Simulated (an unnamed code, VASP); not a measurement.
# Be2CoNi: results and run times by method

The system is a crystal of composition Be2CoNi. A relaxation of cell and atoms at the r²SCAN level (4 atoms, 16×16×16 k mesh) finished in 75 s in the unnamed code, on 1 thread of an Arm Neoverse V2.

Starting cell: 4 atoms, space group Fm-3m, edges of 3.672 Å, angles of 60°, 8.75 Å³ per atom. Relaxation of cell and atoms, computed with the unnamed code. Settings: plane waves to 500 eV with PAW; a 16×16×16 k mesh; no spin polarisation. r²SCAN took 75 s on 1 thread of an Arm Neoverse V2. Result: relaxed volume 8.53 Å³/atom, no gap.

The cell is the same as at the start above. Single point, run with VASP 6.6.1. Settings: plane waves to 600 eV with PAW (Be, Co, Ni); a 6×6×6 k mesh; no spin polarisation; PBE. Result: no gap, pressure 0.1 GPa.

The r²SCAN run was launched with `dft run input.yaml --threads 1 --pin off --max-ram 2560MiB --backend cpu --events-out ev --progress --plain --runs-dir out`.

Each time is the wall time of a single run on a host shared with other jobs, which makes it rough. The unnamed code was a development build of December 2026, and later builds may differ in speed. Results belong to these settings; their convergence is not shown here.
